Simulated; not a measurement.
# AlBSiH4O: results and run times by method

AlBSiH4O has 8 atoms, and is taken here as neutral and with spin multiplicity 3, which need not be its ground state. A run at the PBE0/def2-TZVPD level (199 basis functions) finished in 12 s, on 2 threads of an Arm Neoverse V1. Every run below took under a minute.

Neighbour distances include: Al–Si 2.41 Å, Al–O 1.79 Å, B–Si 2.09 Å, Al–B 2.48 Å. Single point, run with an electronic-structure code. Settings: def2-TZVPD (199 functions); unrestricted. PBE0 took 12 s on 2 threads of an Arm Neoverse V1. Result: energy −634.03602 hartree.

Another geometry was used too. Neighbour distances include: Al–Si 2.44 Å, Al–O 1.76 Å, B–Si 2.02 Å, Al–B 2.48 Å. Single point, run with an electronic-structure code. Settings: def2-SVP (84 functions); unrestricted; no search from other starts. r²SCAN-D4 took 2.8 s on 2 threads of an Arm Neoverse V1. Result: energy −633.97642 hartree.

The PBE0/def2-TZVPD run was launched with `dft run input.yaml --threads 2 --pin off --max-ram 4350MiB --events-out events.jsonl --progress --plain --runs-dir runs`.

Each time is the wall time of a single run on a host shared with other jobs, which makes it rough. The times of the program are those of a development build of December 2026. Unless noted, its times include a search for a lower state from other starts. The results hold for the settings shown, and need not be converged.
